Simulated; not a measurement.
# Si2H3O2 at 2 levels of theory: results, times and hardware

Si2H3O2 has 7 atoms, and is taken here with a charge of +1 and with spin multiplicity 1. A geometry optimisation at the PBE0-D4/def2-TZVP level (154 basis functions) finished in 1.9 min, on 2 threads of an Arm Neoverse V2. Every run below took under five minutes.

Neighbour distances at the start: Si–Si 2.26 Å, Si–O 1.64 to 1.95 Å, O–H 0.98 Å. Geometry optimisation, computed with an electronic-structure code. Settings: def2-TZVP (154 functions). PBE0-D4 took 1.9 min on 2 threads of an Arm Neoverse V2. Result: energy −730.63272 hartree.

Neighbour distances at the start: Si–Si 1.63 Å, Si–O 1.58 to 1.68 Å, O–H 0.96 to 0.97 Å. Geometry optimisation, run with an electronic-structure code. Settings: def2-SVP (79 functions). PBE-D4 took 15 s on 2 threads of an Arm Neoverse V2. Result: energy −730.17463 hartree.

The PBE0-D4/def2-TZVP run was launched with `dft run in.yaml --threads 2 --pin off --events-out ev --progress --plain --max-ram 4352MiB`.

Times are wall-clock times, each measured once on a host shared with other jobs, which makes it rough. The program was a development build of December 2026, and later builds may differ in speed. Unless noted, its times include a search for a lower state from other starts. Results belong to these settings; their convergence is not shown here.
